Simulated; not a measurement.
# Timings for LaPb3: PBE and r²SCAN

The system is a periodic cell of composition LaPb3. A run at the r²SCAN level (12 atoms, 6×6×6 k mesh) took 89 s, on 1 thread of an Intel Xeon 6975P-C (Granite Rapids).

Starting cell: 4 atoms, edges of 5.124 Å, angles of 89.6°, 33.64 Å³ per atom. Relaxation of cell and atoms, run with an electronic-structure code. Settings: plane waves to 420 eV with PAW; a 4×4×4 k mesh; no spin polarisation. PBE took 5.5 s on 1 thread of an Intel Xeon 6975P-C (Granite Rapids). Result: relaxed volume 30.93 Å³/atom, no gap.

Another cell: 12 atoms, space group R-3m, edges of 9.783 Å, angles of 41.6°, 31.11 Å³ per atom. Single point with forces and stress, run with an electronic-structure code. Settings: plane waves to 500 eV with PAW; a 6×6×6 k mesh; no spin polarisation. r²SCAN took 89 s on 1 thread of an Intel Xeon 6975P-C (Granite Rapids). Result: no gap, pressure −0.9 GPa, largest force 0.079 eV/Å.

The r²SCAN run was launched with `dft run input.yaml --threads 1 --pin off --max-ram 2560MiB --backend cpu --events-out ev --progress --plain --runs-dir out`.

Each time is the wall time of a single run on a shared host, where other jobs can slow it. The program was a development build of December 2026, and later builds may differ in speed. Results belong to these settings; their convergence is not shown here.
